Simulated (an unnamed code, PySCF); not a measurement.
Timings for CH9N3OZr: PBE, CCSD(T) and more

CH9N3OZr (SMILES C[O][Zr]([NH2])([NH2])[NH2]) has 15 atoms, and is taken here as neutral and with spin multiplicity 1. A run at the CCSD(T)/def2-SVP level (146 basis functions) needed 42 s in the unnamed code, on 4 threads of an Arm Neoverse V2.

Neighbour distances include: Zr–O 1.93 Å, Zr–N 2.05 Å, C–O 1.39 Å, N–H 1.01 Å. Single points, computed with the unnamed code. Settings: core potential. Each one ran with 4 threads of an Arm Neoverse V2.

Method      Basis                       Energy (hartree)  Correlation energy (hartree)  HOMO–LUMO gap (eV)  Dipole (D)  Wall time  Notes
BLYP-D4     def2-TZVPP (337 functions)  −330.27086        –                             4.56                –           3.8 s
revPBE-D4   def2-TZVPP (337 functions)  −330.34127        –                             4.65                –           3.5 s
B97M-V      def2-TZVPP (337 functions)  −330.32063        –                             5.04                –           18 s
r²SCAN-D4   def2-TZVPP (337 functions)  −330.23521        –                             5.40                0.52        8.5 s      also forces
HSE06-D4    def2-TZVPP (337 functions)  −330.01570        –                             5.93                –           5.5 s
PBE0-D4     def2-TZVPP (337 functions)  −330.03206        –                             6.67                –           5.5 s
r²SCAN0-D4  def2-TZVPP (337 functions)  −330.15425        –                             7.23                –           8.5 s
PBE-QIDH    def2-TZVPP (337 functions)  −329.92820        –                             –                   –           11 s       5 frozen orbitals
MP2         def2-TZVPP (337 functions)  −329.57464        −1.42268                      –                   –           7.0 s      5 frozen orbitals
RPA@PBE     def2-TZVPP (337 functions)  −330.29275        −2.22730                      –                   –           13 s       5 frozen orbitals
CCSD(T)     def2-SVP (146 functions)    −328.98286        −1.18280                      –                   –           42 s       5 frozen orbitals

At the same numerical settings on the same kind of machine, PBE-QIDH/def2-TZVPP took about 2.9 times as long as BLYP-D4/def2-TZVPP, MP2/def2-TZVPP about 1.8 times and RPA@PBE/def2-TZVPP about 3.4 times. No ratio to BLYP-D4/def2-TZVPP is drawn for r²SCAN-D4/def2-TZVPP or CCSD(T)/def2-SVP, since the runs differ in settings.

Neighbour distances include: Zr–O 1.93 Å, Zr–N 2.05 Å, C–O 1.39 Å, N–H 1.01 Å. Single points, computed with PySCF 2.14.0. Settings: density fitting; core potential. Hardware for each run: 4 threads of an Intel Xeon 6975P-C (Granite Rapids).

Method     Basis                       Energy (hartree)  Correlation energy (hartree)  HOMO–LUMO gap (eV)  Dipole (D)  Notes
PBE-D4     def2-TZVPP (337 functions)  −330.04874        –                             4.67                0.51
r²SCAN-D4  def2-TZVPP (337 functions)  −330.23540        –                             5.40                0.52
PBE0-D4    def2-TZVPP (337 functions)  −330.03217        –                             6.67                0.52
PBE-QIDH   def2-TZVPP (337 functions)  −329.92818        –                             –                   –           5 frozen orbitals
MP2        def2-TZVPP (337 functions)  −329.57449        −1.42256                      –                   –           5 frozen orbitals
CCSD(T)    def2-SVP (146 functions)    −328.98299        −1.18304                      –                   –           5 frozen orbitals

The CCSD(T)/def2-SVP (unnamed code) run was launched with:
    dft run in.yaml --threads 4 --pin off --events-out ev --progress --plain --max-ram 11315MiB

Times are wall-clock times, each measured once on a shared host, where other jobs can slow it. The times of the unnamed code are those of a development build of December 2026. Unless noted, its times include a search for a lower state from other starts. The results hold for the settings shown, and need not be converged.
